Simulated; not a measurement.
Timings for C4H6GeO2: r²SCAN, CCSD(T) and more

C4H6GeO2 (SMILES Oc1cco[c]1[GeH3]) has 13 atoms, and is taken here as neutral and with spin multiplicity 1. A run at the CCSD(T)/def2-SVP level (146 basis functions) finished in 2.0 min, on 2 threads of an Intel Xeon at 2.5 GHz (Skylake/Cascade Lake). Every run below took under five minutes.

Neighbour distances include: Ge–C 1.94 Å, C–O 1.35 to 1.38 Å, C–C 1.38 to 1.44 Å, Ge–H 1.55 Å. Single points, computed with an electronic-structure code. Each one ran with 2 threads of an Intel Xeon at 2.5 GHz (Skylake/Cascade Lake).

Method   Basis                       Energy (hartree)  Correlation energy (hartree)  Wall time  Notes
MP2      def2-TZVPP (318 functions)  −2381.48554       −1.36291                      45 s       15 frozen orbitals
CCSD(T)  def2-SVP (146 functions)    −2380.70328       −1.19718                      2.0 min    15 frozen orbitals

No cost ratio is given, since the runs differ in settings.

Another geometry was used too. Neighbour distances include: Ge–C 1.92 Å, C–O 1.33 to 1.36 Å, C–C 1.36 to 1.42 Å, Ge–H 1.49 Å. Single point, computed with an electronic-structure code. Settings: def2-SVP (146 functions); no search from other starts. r²SCAN-D4 took 6.6 s on 2 threads of an Intel Xeon at 2.5 GHz (Skylake/Cascade Lake). Result: energy −2382.78345 hartree, HOMO–LUMO gap 4.66 eV.

The CCSD(T)/def2-SVP run was launched with:
    dft run input.yaml --threads 2 --pin off --max-ram 5220MiB --events-out events.jsonl --progress --plain --runs-dir runs

Times are wall-clock times, each measured once on a shared host, where other jobs can slow it. The program was a development build of December 2026, and later builds may differ in speed. Unless noted, its times include a search for a lower state from other starts. The results hold for the settings shown, and need not be converged.
